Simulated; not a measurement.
# The cost of calculations on CHBSi

CHBSi has 4 atoms, and is taken here as neutral and with spin multiplicity 3, which need not be its ground state. A run at the CCSD(T)/def2-TZVPP level (118 basis functions) needed 31 s, on one NVIDIA H100 GPU and 2 threads of an AMD EPYC 7R13 (Zen 3). Every run below took under five minutes.

Neighbour distances: Si–C 1.68 Å, B–Si 1.86 Å, C–H 1.08 Å. Single points, computed with an electronic-structure code. Settings: unrestricted.

| Method | Basis | Energy (hartree) | Correlation energy (hartree) | Wall time | Hardware | Notes |
| --- | --- | --- | --- | --- | --- | --- |
| BLYP | def2-QZVPP (214 functions) | −352.78507 | – | 50 s | 1 thread, Arm Neoverse V2 |  |
| PBE | def2-QZVPP (214 functions) | −352.56345 | – | 50 s | 1 thread, Arm Neoverse V2 |  |
| B97M-V | def2-QZVPP (214 functions) | −352.73669 | – | 2.2 min | 1 thread, Arm Neoverse V2 |  |
| r²SCAN | def2-QZVPP (214 functions) | −352.73663 | – | 2.4 min | 1 thread, Arm Neoverse V2 |  |
| HF | def2-QZVPP (214 functions) | −351.85983 | – | 68 s | 1 thread, Arm Neoverse V2 |  |
| B3LYP | def2-QZVPP (214 functions) | −352.81649 | – | 30 s | 1 thread, Arm Neoverse V2 |  |
| PBE0 | def2-QZVPP (214 functions) | −352.58383 | – | 69 s | 1 thread, Arm Neoverse V2 |  |
| ωB97M-V | def2-QZVPP (214 functions) | −352.73002 | – | 3.1 min | 1 thread, Arm Neoverse V2 |  |
| B2PLYP | def2-QZVPP (214 functions) | −352.60691 | – | 2.5 min | 1 thread, Arm Neoverse V2 | 7 frozen orbitals |
| RPA@PBE | cc-pVDZ (51 functions) | −352.23861 | −0.48789 | 12 s | 1 thread, Arm Neoverse V1 | 7 frozen orbitals |
| CCSD(T) | def2-TZVPP (118 functions) | −352.17798 | −0.34254 | 31 s | 1 × NVIDIA H100 + 2 threads, AMD EPYC 7R13 (Zen 3) | 7 frozen orbitals |

No ratio to PBE/def2-QZVPP is drawn for the higher levels, because of different hardware or settings or searches for a lower state. Some correlated runs don't start from the lowest Hartree–Fock determinant. ⟨S²⟩ of the unrestricted determinant reaches 3.22, against 2.00 for a pure spin state. The T1 diagnostic reaches 0.098, so coupled cluster is less dependable here than usual. A busy host probably lengthened the run of CCSD(T)/def2-TZVPP.

The CCSD(T)/def2-TZVPP run was launched with `dft run in.yaml --threads 2 --pin off --events-out ev --progress --plain --max-ram 24576MiB --backend cuda --devices 0, --max-vram 18GiB`.

Times are wall-clock times, each measured once on a host shared with other jobs, which makes it rough. Other jobs may have used the GPU too. The program was a development build of December 2026, and later builds may differ in speed. Unless noted, its times include a search for a lower state from other starts. The results hold for the settings shown, and need not be converged.
